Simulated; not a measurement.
Timings for CH8OSSi: PBE, CCSD(T) and more

CH8OSSi has 12 atoms, and is taken here as neutral and with spin multiplicity 1. A run at the CCSD(T)/def2-TZVPP level (258 basis functions) finished in 3.4 min, on 4 threads of an Intel Xeon at 2.5 GHz. Every run below took under five minutes.

Neighbour distances include: Si–S 2.52 Å, Si–O 1.67 Å, Si–C 2.14 Å, S–H 1.34 Å. The geometry comes from a search for a transition state. Single points, run with an electronic-structure code. Hardware for each run: 4 threads of an Intel Xeon at 2.5 GHz.

Method     Basis                       Energy (hartree)  Correlation energy (hartree)  HOMO–LUMO gap (eV)  Wall time  Notes
BLYP-D4    def2-TZVPP (258 functions)  −805.83837        –                             –                   8.1 s
PBE-D4     def2-TZVPP (258 functions)  −805.41956        –                             –                   9.0 s
B97M-V     def2-TZVPP (258 functions)  −805.67482        –                             –                   21 s
r²SCAN-D4  def2-TZVPP (258 functions)  −805.76233        –                             –                   12 s
HF         STO-3G (36 functions)       −794.46698        –                             –                   0.83 s
B3LYP-D4   def2-TZVPP (258 functions)  −805.93386        –                             –                   10 s
PBE0-D4    def2-TZVPP (258 functions)  −805.48696        –                             6.68                12 s
ωB97M-V    def2-TZVPP (258 functions)  −805.76473        –                             –                   22 s
PBE-QIDH   def2-TZVPP (258 functions)  −805.29383        –                             –                   19 s       12 frozen orbitals
MP2        def2-QZVPP (494 functions)  −804.73623        −0.83820                      –                   83 s       12 frozen orbitals
RPA@PBE    def2-TZVPP (258 functions)  −805.12814        −1.31348                      –                   17 s       12 frozen orbitals
CCSD(T)    def2-TZVPP (258 functions)  −804.73207        −0.86077                      –                   3.4 min    12 frozen orbitals

At the same numerical settings on the same kind of machine, PBE-QIDH/def2-TZVPP took about 2.3 times as long as BLYP-D4/def2-TZVPP, RPA@PBE/def2-TZVPP about 2.1 times and CCSD(T)/def2-TZVPP about 26 times. No ratio to BLYP-D4/def2-TZVPP is drawn for MP2/def2-QZVPP, since the runs differ in settings.

The CCSD(T)/def2-TZVPP run was launched with:
    dft run in.yaml --threads 4 --pin off --events-out ev --progress --plain --max-ram 9574MiB

Each time is the wall time of a single run on a shared host, where other jobs can slow it. The times of the program are those of a development build of December 2026. Unless noted, its times include a search for a lower state from other starts. Results belong to these settings; their convergence is not shown here.
